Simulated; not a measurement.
# Timings for WS4: PBE and r²SCAN

The system is a crystal of composition WS4. A run at the r²SCAN level (5 atoms, 12×12×4 k mesh) needed 41 s, on 1 thread of an Intel Xeon Platinum 8488C (Sapphire Rapids). Every run below took under five minutes.

Cell: 5 atoms, space group C2/m, edges of 3.438, 3.438 and 11.583 Å, angles of 101.8°, 101.8° and 55.8°, 22.03 Å³ per atom. Single points with forces and stress, run with an electronic-structure code. Settings: a 12×12×4 k mesh; no spin polarisation. Hardware for each run: 1 thread of an Intel Xeon Platinum 8488C (Sapphire Rapids).
- PBE (plane waves to 420 eV with PAW; also bands on a path, DOS, Bader charges, populations and fields on a grid): 92 s; no gap, pressure 0.0 GPa, largest force 0.001 eV/Å
- r²SCAN (plane waves to 500 eV with PAW): 41 s; no gap, pressure −1.6 GPa, largest force 0.427 eV/Å

No cost ratio is given, since the runs differ in settings.

The r²SCAN run was launched with `dft run input.yaml --threads 1 --pin off --max-ram 2560MiB --backend cpu --events-out ev --progress --plain --runs-dir out`.

Times are wall-clock times, each measured once on a shared host, where other jobs can slow it. The program was a development build of December 2026, and later builds may differ in speed. The results hold for the settings shown, and need not be converged.
